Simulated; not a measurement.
Zr4O8: results and run times by method

Zr4O8 has 12 atoms, and is taken here with a charge of −1 and with spin multiplicity 2. A run at the MP2/def2-SVPD level (320 basis functions) needed 1.7 min, on 4 threads of an Intel Xeon at 2.5 GHz, building on an earlier run. Every run below took under five minutes.

Neighbour distances: Zr–Zr 3.01 to 3.62 Å, Zr–O 1.79 to 2.03 Å. Single points, computed with an electronic-structure code. Settings: unrestricted; no search from other starts; core potential; started from an earlier run. Each run used 4 threads of an Intel Xeon at 2.5 GHz.

Method     Basis                      Energy (hartree)  Correlation energy (hartree)  Wall time  Notes
PBE-D4     def2-SVP (236 functions)   −789.83299        –                             32 s       also forces
r²SCAN-D4  def2-SVP (236 functions)   −790.15719        –                             77 s
B3LYP-D4   def2-SVP (236 functions)   −790.40397        –                             50 s
PBE0-D4    def2-SVP (236 functions)   −789.64289        –                             57 s
MP2        def2-SVPD (320 functions)  −787.99183        −2.72319                      1.7 min    8 frozen orbitals

No ratio to PBE-D4/def2-SVP is drawn for the higher levels, since the runs differ in settings.

The MP2/def2-SVPD run was launched with:
    dft run in.yaml --threads 4 --pin off --events-out ev --progress --plain --max-ram 6963MiB

Times are wall-clock times, each measured once on a shared host, where other jobs can slow it. The program was a development build of December 2026, and later builds may differ in speed. Results belong to these settings; their convergence is not shown here.
